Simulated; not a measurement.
# Si17N24 at 3 levels of theory: results, times and hardware

The system is a supercell of composition Si17N24 with a charge of −3 per cell. A run at the HSE06 level (41 atoms, 1×1×1 shifted k mesh) needed 84 s, on one NVIDIA H100 GPU and 4 threads of an AMD EPYC 7R13 (Zen 3).

Cell: 41 atoms, edges of 7.663, 7.663 and 8.778 Å, angles of 90°, 90° and 120°, 10.89 Å³ per atom. Single points with forces, computed with an electronic-structure code. Settings: spin-polarised; total moment held. Each one ran with one NVIDIA H100 GPU and 4 threads of an AMD EPYC 7R13 (Zen 3).

| Method | Basis | k mesh | Gap (eV) | Largest force (eV/Å) | Net moment (μB) | Wall time |
| --- | --- | --- | --- | --- | --- | --- |
| PBE | PAW (an earlier set), 420 eV | 2×2×2 shifted | 0.22 | 0.198 | 1.00 | 14 s |
| r²SCAN | PAW (an earlier set), 500 eV | 1×1×1 shifted | 0.33 | 0.471 | 1.00 | 7.5 s |
| HSE06 | PAW (an earlier set), 420 eV | 1×1×1 shifted | 1.00 | 1.377 | 1.00 | 84 s |

No ratio to PBE is drawn for r²SCAN or HSE06, since the runs differ in settings. At one k point in this cell, the results of HSE06 may be off.

Each time is the wall time of a single run on a shared host, where other jobs can slow it. Other jobs may have used the GPU too. The times of the program are those of a development build of December 2026. With spin, its times can include a search for a lower state. Gaps lie between the cell's highest filled and lowest empty level on the k mesh. The 1×1×1 mesh is coarse, and a denser one would cost more. Results belong to these settings; their convergence is not shown here.
